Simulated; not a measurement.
How long does CCSDT(Q) take for BN2?

BN2 has 3 atoms, and is taken here with a charge of +1 and with spin multiplicity 3, which need not be its ground state. A run at the CCSDT(Q)/cc-pVDZ level (42 basis functions) needed 76 s, on 1 thread of an AMD EPYC.

Neighbour distances: N–N 1.17 Å, B–N 1.31 Å. Single points, computed with an electronic-structure code. Settings: unrestricted. Hardware for each run: 1 thread of an AMD EPYC.

Method    Basis                   Energy (hartree)  Correlation energy (hartree)  Wall time  Notes
LDA       cc-pVDZ (42 functions)  −132.68355        –                             2.2 s
PBE       cc-pVDZ (42 functions)  −133.70023        –                             4.0 s
r²SCAN    cc-pVDZ (42 functions)  −133.78941        –                             9.0 s
HF        cc-pVDZ (42 functions)  −133.16081        –                             1.6 s
B3LYP     cc-pVDZ (42 functions)  −133.85603        –                             4.4 s
PBE0      cc-pVDZ (42 functions)  −133.69724        –                             4.3 s
ωB97M-V   cc-pVDZ (42 functions)  −133.81660        –                             12 s
B2PLYP    cc-pVDZ (42 functions)  −133.73335        –                             7.0 s      3 frozen orbitals
RPA@PBE   cc-pVDZ (42 functions)  −133.65322        −0.52368                      6.0 s      3 frozen orbitals
CCSD(T)   cc-pVDZ (42 functions)  −133.50862        −0.34782                      4.5 s      3 frozen orbitals
CCSDT(Q)  cc-pVDZ (42 functions)  −133.51169        −0.35088                      76 s       3 frozen orbitals
CCSDTQ    STO-3G (15 functions)   −131.63293        −0.16425                      1.9 min    3 frozen orbitals; density fitting

No ratio to PBE/cc-pVDZ is drawn for the higher levels, because of different settings or searches for a lower state. ⟨S²⟩ of the unrestricted determinant reaches 2.19, against 2.00 for a pure spin state. CCSDT(Q)/cc-pVDZ lies 3.07 millihartree below CCSD(T)/cc-pVDZ. The T1 diagnostic reaches 0.046, so coupled cluster is less dependable here than usual.

The CCSDT(Q)/cc-pVDZ run was launched with:
    dft run in.yaml --threads 1 --pin off --events-out ev --progress --plain --max-ram 2393MiB

Times are wall-clock times, each measured once on a host shared with other jobs, which makes it rough. The times of the program are those of a development build of December 2026. Unless noted, its times include a search for a lower state from other starts. Results belong to these settings; their convergence is not shown here.
